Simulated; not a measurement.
# The cost of calculations on WTe2

WTe2 has 3 atoms, and is taken here as neutral and with spin multiplicity 3, which need not be its ground state. A run at the RPA@PBE/def2-TZVP level (140 basis functions) needed 7.0 s, on 2 threads of an AMD EPYC 9R14 (Zen 4), building on an earlier run. Every run below took under a minute.

Neighbour distances: W–Te 2.45 Å. Single points, run with an electronic-structure code. Settings: def2-TZVP (140 functions); unrestricted; no search from other starts; core potential; started from an earlier run. Each run used 2 threads of an AMD EPYC 9R14 (Zen 4).

| Method | Energy (hartree) | Correlation energy (hartree) | Wall time | Notes |
| --- | --- | --- | --- | --- |
| LDA | −602.28337 | – | 1.6 s |  |
| PBE-D4 | −603.19992 | – | 3.0 s |  |
| B97M-V | −603.12235 | – | 16 s |  |
| r²SCAN-D4 | −603.41082 | – | 7.0 s |  |
| B3LYP-D4 | −603.36072 | – | 4.6 s |  |
| PBE0-D4 | −603.17155 | – | 6.0 s |  |
| ωB97M-V | −602.98856 | – | 40 s |  |
| PBE-QIDH | −602.70190 | – | 12 s | 8 frozen orbitals |
| MP2 | −601.63596 | −1.19166 | 8.5 s | 8 frozen orbitals |
| RPA@PBE | −601.98723 | −1.63208 | 7.0 s | 8 frozen orbitals |

No ratio to PBE-D4 is drawn for the higher levels, because of a start from an earlier run. ⟨S²⟩ of the unrestricted determinant reaches 3.63, against 2.00 for a pure spin state.

The RPA@PBE run was launched with `dft run in.yaml --threads 2 --pin off --events-out ev --progress --plain --max-ram 4352MiB`.

Times are wall-clock times, each measured once on a host shared with other jobs, which makes it rough. The times of the program are those of a development build of December 2026. Results belong to these settings; their convergence is not shown here.
